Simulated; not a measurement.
# The cost of calculations on BSi2H3

BSi2H3 has 6 atoms, and is taken here as neutral and with spin multiplicity 1. A run at the CCSD(T)/def2-TZVPP level (157 basis functions) needed 22 s, on 2 threads of an Arm Neoverse N1.

Neighbour distances: Si–Si 2.20 Å, B–Si 2.00 Å, Si–H 1.48 to 1.63 Å. Single points, computed with an electronic-structure code. Settings: def2-TZVPP (157 functions). Each one ran with 2 threads of an Arm Neoverse N1.

| Method | Energy (hartree) | Correlation energy (hartree) | HOMO–LUMO gap (eV) | Wall time | Notes |
| --- | --- | --- | --- | --- | --- |
| PBE-D4 | −605.13152 | – | – | 2.9 s |  |
| r²SCAN-D4 | −605.38783 | – | – | 6.5 s |  |
| B3LYP-D4 | −605.51190 | – | – | 3.3 s |  |
| PBE0-D4 | −605.17924 | – | 2.31 | 3.2 s |  |
| ωB97M-V | −605.39172 | – | – | 12 s |  |
| CCSD(T) | −604.49355 | −0.40287 | – | 22 s | 11 frozen orbitals |

With matching settings and hardware, r²SCAN-D4 took about 2.2 times as long as PBE-D4, ωB97M-V about 4.1 times and CCSD(T) about 7.6 times. The T1 diagnostic reaches 0.047, so coupled cluster is less dependable here than usual.

The CCSD(T) run was launched with `dft run in.yaml --threads 2 --pin off --events-out ev --progress --plain --max-ram 4352MiB`.

Times are wall-clock times, each measured once on a host shared with other jobs, which makes it rough. The program was a development build of December 2026, and later builds may differ in speed. Unless noted, its times include a search for a lower state from other starts. Results belong to these settings; their convergence is not shown here.
